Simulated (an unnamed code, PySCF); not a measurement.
C5H7ClO: results and run times by method

C5H7ClO (SMILES C=CC(=O)CCCl) has 14 atoms, and is taken here as neutral and with spin multiplicity 1.

Neighbour distances: C–Cl 1.79 Å, C–O 1.21 Å, C–C 1.33 to 1.52 Å, C–H 1.08 to 1.09 Å. Single points, computed with the unnamed code. Each one ran with 4 threads of an Arm Neoverse V1.

Method     Basis                     Energy (hartree)  Wall time  Notes
r²SCAN-D4  def2-SVP (137 functions)  −729.61178        2.1 s      no search from other starts
HF         STO-3G (46 functions)     −719.46497        0.20 s

No cost ratio is given, since the runs differ in settings.

Another geometry was used too. Neighbour distances: C–Cl 1.79 Å, C–O 1.21 Å, C–C 1.34 to 1.51 Å, C–H 1.09 to 1.10 Å. NMR calculation, computed with PySCF 2.14.0 (with in-house routines). Settings: pcSseg-1 (161 functions); density fitting; PBE0. Result: mean C shielding 70.0 ppm, mean H shielding 26.70 ppm, HOMO–LUMO gap 5.73 eV.

The r²SCAN-D4/def2-SVP run was launched with:
    dft run input.yaml --threads 4 --pin off --max-ram 7830MiB --events-out events.jsonl --progress --plain --runs-dir runs

Times are wall-clock times, each measured once on a shared host, where other jobs can slow it. The unnamed code was a development build of December 2026, and later builds may differ in speed. Unless noted, its times include a search for a lower state from other starts. Results belong to these settings; their convergence is not shown here.
